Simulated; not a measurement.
CH5BFNOSi: results and run times by method

CH5BFNOSi (SMILES N=C(BO)[SiH2]F) has 11 atoms, and is taken here as neutral and with spin multiplicity 1. A run at the CCSD(T)/def2-TZVPP level (267 basis functions) took 3.7 min, on 4 threads of an Arm Neoverse V2. Every run below took under five minutes.

Neighbour distances include: Si–F 1.60 Å, Si–C 1.89 Å, C–N 1.28 Å, B–O 1.35 Å. Single points, run with an electronic-structure code. Each run used 4 threads of an Arm Neoverse V2.

Method     Basis                       Energy (hartree)  Correlation energy (hartree)  HOMO–LUMO gap (eV)  Dipole (D)  Wall time  Notes
LDA        def2-TZVPP (267 functions)  −582.05154        –                             2.85                –           1.2 s
BLYP-D4    def2-TZVPP (267 functions)  −585.44384        –                             3.08                –           2.3 s
B97M-V     def2-TZVPP (267 functions)  −585.35763        –                             3.67                –           8.0 s
r²SCAN-D4  def2-TZVPP (267 functions)  −585.31414        –                             3.45                1.34        4.3 s      also forces
BHLYP-D4   def2-TZVPP (267 functions)  −585.36169        –                             7.94                –           3.0 s
HSE06-D4   def2-TZVPP (267 functions)  −585.02642        –                             4.66                –           3.1 s
PBE0-D4    def2-TZVPP (267 functions)  −585.04757        –                             5.45                –           2.8 s
PBE-QIDH   def2-TZVPP (267 functions)  −584.91648        –                             –                   –           6.0 s      10 frozen orbitals
MP2        def2-QZVPP (505 functions)  −584.53946        −1.14417                      –                   –           25 s       10 frozen orbitals
RPA@PBE    def2-TZVPP (267 functions)  −584.99762        −1.69870                      –                   –           6.0 s      10 frozen orbitals
CCSD(T)    def2-TZVPP (267 functions)  −584.50938        −1.13725                      –                   –           3.7 min    10 frozen orbitals

At the same numerical settings on the same kind of machine, PBE-QIDH/def2-TZVPP took about 4.8 times as long as LDA/def2-TZVPP, RPA@PBE/def2-TZVPP about 4.8 times and CCSD(T)/def2-TZVPP about 180 times. No ratio to LDA/def2-TZVPP is drawn for r²SCAN-D4/def2-TZVPP or MP2/def2-QZVPP, since the runs differ in settings.

The CCSD(T)/def2-TZVPP run was launched with:
    dft run in.yaml --threads 4 --pin off --events-out ev --progress --plain --max-ram 10444MiB

Each time is the wall time of a single run on a shared host, where other jobs can slow it. The program was a development build of December 2026, and later builds may differ in speed. Unless noted, its times include a search for a lower state from other starts. The results hold for the settings shown, and need not be converged.
